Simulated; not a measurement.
# CH3Cl3NV at 4 levels of theory: results, times and hardware

CH3Cl3NV (SMILES C[N]=[V]([Cl])([Cl])[Cl]) has 9 atoms, and is taken here as neutral and with spin multiplicity 3, which need not be its ground state. A run at the CCSD(T)/def2-SVP level (128 basis functions) took 6.6 min, on 2 threads of an Arm Neoverse V2. Every run below took under ten minutes.

Neighbour distances: V–Cl 2.04 to 2.14 Å, V–N 1.64 Å, C–N 1.37 Å, C–H 1.10 Å. Single points, run with an electronic-structure code. Settings: unrestricted. Hardware for each run: 2 threads of an Arm Neoverse V2.

| Method | Basis | Energy (hartree) | Wall time | Notes |
| --- | --- | --- | --- | --- |
| r²SCAN-D4 | def2-SVP (128 functions) | −2418.59203 | 12 s | no search from other starts |
| HF | STO-3G (58 functions) | −2389.99449 | 9.3 s |  |

No ratio is drawn from the two times, since the runs differ in settings.

Another geometry was used too. Neighbour distances: V–Cl 2.15 to 2.17 Å, V–N 1.77 Å, C–N 1.39 Å, C–H 1.10 to 1.11 Å. Single point, run with an electronic-structure code. Settings: def2-SVP (128 functions); unrestricted. CCSD(T) (22 frozen orbitals) took 6.6 min on 2 threads of an Arm Neoverse V2. Result: energy −2415.99050 hartree, correlation energy −1.09100 hartree.

⟨S²⟩ of the unrestricted determinant reaches 2.88, against 2.00 for a pure spin state. The T1 diagnostic reaches 0.081, so coupled cluster is less dependable here than usual.

Another geometry was used too. Neighbour distances: V–Cl 2.15 Å, V–N 1.58 Å, C–N 1.41 Å, C–H 1.10 Å. Single point, run with an electronic-structure code. Settings: def2-SVPD (179 functions); unrestricted. PBE0 took 87 s on 2 threads of an Arm Neoverse V2. Result: energy −2417.97943 hartree.

The CCSD(T)/def2-SVP run was launched with `dft run input.yaml --threads 2 --pin off --max-ram 6090MiB --events-out events.jsonl --progress --plain --runs-dir runs`.

Each time is the wall time of a single run on a shared host, where other jobs can slow it. The program was a development build of December 2026, and later builds may differ in speed. Unless noted, its times include a search for a lower state from other starts. Results belong to these settings; their convergence is not shown here.
